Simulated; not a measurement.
# How long does CCSD(T) take for C4H9Cl3Sn?

C4H9Cl3Sn (SMILES CC(C)[CH2][Sn]([Cl])([Cl])[Cl]) has 17 atoms, and is taken here as neutral and with spin multiplicity 1. A run at the CCSD(T)/def2-TZVPP level (426 basis functions) needed 35 s, on one NVIDIA H100 GPU and 5 threads of an AMD EPYC 7R13 (Zen 3). Every run below took under a minute.

Neighbour distances: Sn–Cl 2.31 to 2.32 Å, Sn–C 2.13 Å, C–C 1.52 Å, C–H 1.09 to 1.10 Å. Single points, computed with an electronic-structure code. Settings: core potential. Hardware for each run: one NVIDIA H100 GPU and 5 threads of an AMD EPYC 7R13 (Zen 3).

| Method | Basis | Energy (hartree) | Correlation energy (hartree) | HOMO–LUMO gap (eV) | Dipole (D) | Wall time | Notes |
| --- | --- | --- | --- | --- | --- | --- | --- |
| LDA | def2-TZVPP (426 functions) | −1746.70960 | – | 4.46 | – | 19 s |  |
| revPBE-D4 | def2-TZVPP (426 functions) | −1752.78915 | – | 4.66 | – | 16 s |  |
| B97M-V | def2-TZVPP (426 functions) | −1752.66077 | – | 5.28 | – | 16 s |  |
| r²SCAN-D4 | def2-TZVPP (426 functions) | −1752.90381 | – | 5.10 | 4.27 | 11 s | also forces |
| HSE06-D4 | def2-TZVPP (426 functions) | −1752.34308 | – | 5.98 | – | 17 s |  |
| PBE0-D4 | def2-TZVPP (426 functions) | −1752.37864 | – | 6.74 | – | 19 s |  |
| r²SCANh-D4 | def2-TZVPP (426 functions) | −1752.88374 | – | 5.88 | – | 13 s |  |
| B2PLYP | def2-TZVPP (426 functions) | −1752.25187 | – | – | – | 11 s | 23 frozen orbitals |
| MP2 | def2-QZVPP (790 functions) | −1750.77217 | −1.90472 | – | – | 18 s | 23 frozen orbitals |
| RPA@PBE | def2-TZVPP (426 functions) | −1751.26513 | −2.54286 | – | – | 19 s | 23 frozen orbitals |
| CCSD(T) | def2-TZVPP (426 functions) | −1750.55102 | −1.73185 | – | – | 35 s | 23 frozen orbitals |

No ratio to LDA/def2-TZVPP is drawn for the higher levels, because of different settings or a GPU on a shared host. A busy host probably lengthened several of these runs.

The CCSD(T)/def2-TZVPP run was launched with `dft run in.yaml --threads 5 --pin off --events-out ev --progress --plain --max-ram 66560MiB --backend cuda --devices 0, --max-vram 37GiB`.

Each time is the wall time of a single run on a shared host, where other jobs can slow it. Other jobs may have used the GPU too. The program was a development build of December 2026, and later builds may differ in speed. Unless noted, its times include a search for a lower state from other starts. The results hold for the settings shown, and need not be converged.
